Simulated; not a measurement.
How long does PBE0 take for BH3SCl2?

BH3SCl2 has 7 atoms, and is taken here as neutral and with spin multiplicity 1. A geometry optimisation at the PBE0-D4/6-31G* level (78 basis functions) finished in 35 s, on 1 thread of an Intel Xeon 6975P-C (Granite Rapids). Every run below took under a minute.

Neighbour distances at the start: B–Cl 1.74 to 1.82 Å, S–H 1.34 to 1.38 Å, B–H 1.19 Å. No bond of normal length joins BHCl2 and H2S, which come within 2.58 Å. Geometry optimisation, run with an electronic-structure code. Settings: 6-31G* (78 functions). PBE0-D4 took 35 s on 1 thread of an Intel Xeon 6975P-C (Granite Rapids). Result: energy −1344.78488 hartree, dipole 4.89 D.

Neighbour distances at the start: B–Cl 1.75 to 1.83 Å, S–H 1.36 to 1.38 Å, B–H 1.20 Å. No bond of normal length joins BHCl2 and H2S, which come within 2.57 Å. Geometry optimisation, run with an electronic-structure code. Settings: def2-SVP (83 functions). PBE took 24 s on 2 threads of an Intel Xeon Platinum 8259CL (Cascade Lake). Result: energy −1344.28554 hartree, dipole 4.37 D.

The PBE0-D4/6-31G* run was launched with:
    dft run input.yaml --threads 1 --pin off --max-ram 2048MiB --backend cpu --events-out ev --progress --plain --runs-dir out

Times are wall-clock times, each measured once on a shared host, where other jobs can slow it. The program was a development build of December 2026, and later builds may differ in speed. Unless noted, its times include a search for a lower state from other starts. Results belong to these settings; their convergence is not shown here.
